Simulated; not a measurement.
# GeSiHO: results and run times by method

GeSiHO (SMILES [O]1[SiH]=[Ge]1) has 4 atoms, and is taken here as neutral and with spin multiplicity 2. A run at the CCSD(T)/def2-SVP level (69 basis functions) needed 6.3 s, on 1 thread of an Intel Xeon 6975P-C (Granite Rapids). Every run below took under ten seconds.

Neighbour distances: Ge–Si 2.30 Å, Ge–O 2.01 Å, Si–O 1.65 Å, Si–H 1.51 Å. Single points, run with an electronic-structure code. Settings: unrestricted. Each one ran with 1 thread of an Intel Xeon 6975P-C (Granite Rapids).
- MP2 (def2-TZVPP, 135 functions; 15 frozen orbitals): 6.0 s; energy −2440.31069 hartree, correlation energy −0.56432 hartree
- CCSD(T) (def2-SVP, 69 functions; 15 frozen orbitals): 6.3 s; energy −2439.78181 hartree, correlation energy −0.50746 hartree

No ratio is drawn from the two times, since the runs differ in settings.

Another geometry was used too. Neighbour distances: Ge–Si 2.26 Å, Ge–O 2.17 Å, Si–O 1.59 Å, Si–H 1.47 Å. Single point, run with an electronic-structure code. Settings: def2-SVP (69 functions); unrestricted; no search from other starts. r²SCAN-D4 took 2.2 s on 1 thread of an Intel Xeon 6975P-C (Granite Rapids). Result: energy −2441.79815 hartree.

The CCSD(T)/def2-SVP run was launched with `dft run input.yaml --threads 1 --pin off --max-ram 2610MiB --events-out events.jsonl --progress --plain --runs-dir runs`.

Times are wall-clock times, each measured once on a shared host, where other jobs can slow it. The times of the program are those of a development build of December 2026. Unless noted, its times include a search for a lower state from other starts. The results hold for the settings shown, and need not be converged.
